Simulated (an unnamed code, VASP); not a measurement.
# TiCo2Ga at 2 levels of theory: results, times and hardware

The system is a crystal of composition TiCo2Ga. A run at the r²SCAN level (4 atoms, 10×10×10 k mesh) took 6.0 min in VASP, with 1 MPI rank on an AMD EPYC 9R14 (Zen 4).

Cell: 4 atoms, space group Fm-3m, edges of 4.096 Å, angles of 60°, 12.15 Å³ per atom. Single points, run with VASP 6.6.1.

| Method | Basis | k mesh | Gap (eV) | Pressure (GPa) | Net moment (μB) | Wall time | Hardware | Notes |
| --- | --- | --- | --- | --- | --- | --- | --- | --- |
| PBE | PAW (Co, Ga_d, Ti_sv), 600 eV | 6×6×6 | none | 3.9 | 1.02 | 52 s | 1 MPI rank, Intel Xeon Platinum 8559C (Emerald Rapids) | spin-polarised; also populations and fields on a grid |
| r²SCAN | PAW (Co, Ga_d, Ti_sv), 660 eV | 10×10×10 | none | −2.4 | – | 6.0 min | 1 MPI rank, AMD EPYC 9R14 (Zen 4) | no spin polarisation |

No cost ratio is given, since the runs differ in hardware and settings. The time of r²SCAN includes a first step with PBE, which took 77 s.

Starting cell: 4 atoms, space group Fm-3m, edges of 4.126 Å, angles of 60°, 12.41 Å³ per atom. Relaxation of cell and atoms, computed with the unnamed code. Further output: populations. Settings: plane waves to 500 eV with PAW; a 14×14×14 k mesh; spin-polarised; r²SCAN. Result: relaxed volume 12.14 Å³/atom, no gap, net moment 1.02 μB.

Each step of the r²SCAN (VASP) run was launched with `mpirun -np 1 vasp_std > vasp.out`.

Each time is the wall time of a single run on a shared host, where other jobs can slow it. Some runs may not have reached the lowest state. The results hold for the settings shown, and need not be converged.
